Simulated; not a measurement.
# The cost of calculations on B3N5H8

B3N5H8 (SMILES NB1NBNBN1N) has 16 atoms, and is taken here as neutral and with spin multiplicity 1. A run at the CCSD(T)/def2-SVP level (152 basis functions) finished in 92 s, on 2 threads of an Arm Neoverse V2.

Neighbour distances: N–N 1.43 Å, B–N 1.41 to 1.47 Å, N–H 1.02 to 1.03 Å, B–H 1.22 Å. Single points, run with an electronic-structure code. Hardware for each run: 2 threads of an Arm Neoverse V2.
- MP2 (def2-TZVPP, 360 functions; 8 frozen orbitals): 20 s; energy −352.68601 hartree, correlation energy −1.32731 hartree
- CCSD(T) (def2-SVP, 152 functions; 8 frozen orbitals): 92 s; energy −352.13262 hartree, correlation energy −1.17075 hartree

No cost ratio is given, since the runs differ in settings.

Another geometry was used too. Neighbour distances: N–N 1.44 Å, B–N 1.41 to 1.44 Å, N–H 1.00 to 1.02 Å, B–H 1.17 to 1.18 Å. Single point, run with an electronic-structure code. Settings: def2-SVP (152 functions); no search from other starts. r²SCAN-D4 took 4.5 s on 2 threads of an Arm Neoverse V2. Result: energy −352.91530 hartree, HOMO–LUMO gap 6.09 eV.

The CCSD(T)/def2-SVP run was launched with `dft run input.yaml --threads 2 --pin off --max-ram 5220MiB --events-out events.jsonl --progress --plain --runs-dir runs`.

Times are wall-clock times, each measured once on a host shared with other jobs, which makes it rough. The times of the program are those of a development build of December 2026. Unless noted, its times include a search for a lower state from other starts. Results belong to these settings; their convergence is not shown here.
